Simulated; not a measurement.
# How long does CCSD(T) take for C3H6OSSi?

C3H6OSSi (SMILES C=C([SiH3])C(=O)S) has 12 atoms, and is taken here as neutral and with spin multiplicity 1. A run at the CCSD(T)/def2-TZVPP level (292 basis functions) finished in 6.0 min, on 4 threads of an Arm Neoverse V2. Every run below took under ten minutes.

Neighbour distances include: C–S 1.78 Å, Si–C 1.88 Å, C–O 1.21 Å, C–C 1.33 to 1.48 Å. Single points, computed with an electronic-structure code. Each run used 4 threads of an Arm Neoverse V2.

| Method | Basis | Energy (hartree) | Correlation energy (hartree) | HOMO–LUMO gap (eV) | Dipole (D) | Wall time | Notes |
| --- | --- | --- | --- | --- | --- | --- | --- |
| PBE-D4 | def2-TZVPP (292 functions) | −880.36602 | – | 3.40 | 3.31 | 3.5 s | also forces |
| r²SCAN-D4 | def2-TZVPP (292 functions) | −880.75143 | – | 3.81 | 3.49 | 7.0 s | also forces |
| B3LYP-D4 | def2-TZVPP (292 functions) | −880.97107 | – | 5.33 | 3.51 | 7.5 s | also forces |
| PBE0-D4 | def2-TZVPP (292 functions) | −880.43093 | – | 5.77 | – | 4.4 s |  |
| ωB97X-V | def2-TZVPP (292 functions) | −880.74068 | – | 10.35 | – | 11 s |  |
| B2PLYP | def2-TZVPP (292 functions) | −880.50651 | – | – | – | 9.5 s | 14 frozen orbitals |
| MP2 | def2-QZVPP (548 functions) | −879.60349 | −1.07914 | – | – | 43 s | 14 frozen orbitals |
| CCSD(T) | def2-TZVPP (292 functions) | −879.60139 | −1.10572 | – | – | 6.0 min | 14 frozen orbitals |

With matching settings and hardware, r²SCAN-D4/def2-TZVPP took about 2.0 times as long as PBE-D4/def2-TZVPP, and B3LYP-D4/def2-TZVPP about 2.1 times. No ratio to PBE-D4/def2-TZVPP is drawn for the other higher levels, since the runs differ in settings.

The CCSD(T)/def2-TZVPP run was launched with `dft run in.yaml --threads 4 --pin off --events-out ev --progress --plain --max-ram 10444MiB`.

Each time is the wall time of a single run on a host shared with other jobs, which makes it rough. The times of the program are those of a development build of December 2026. Unless noted, its times include a search for a lower state from other starts. The results hold for the settings shown, and need not be converged.
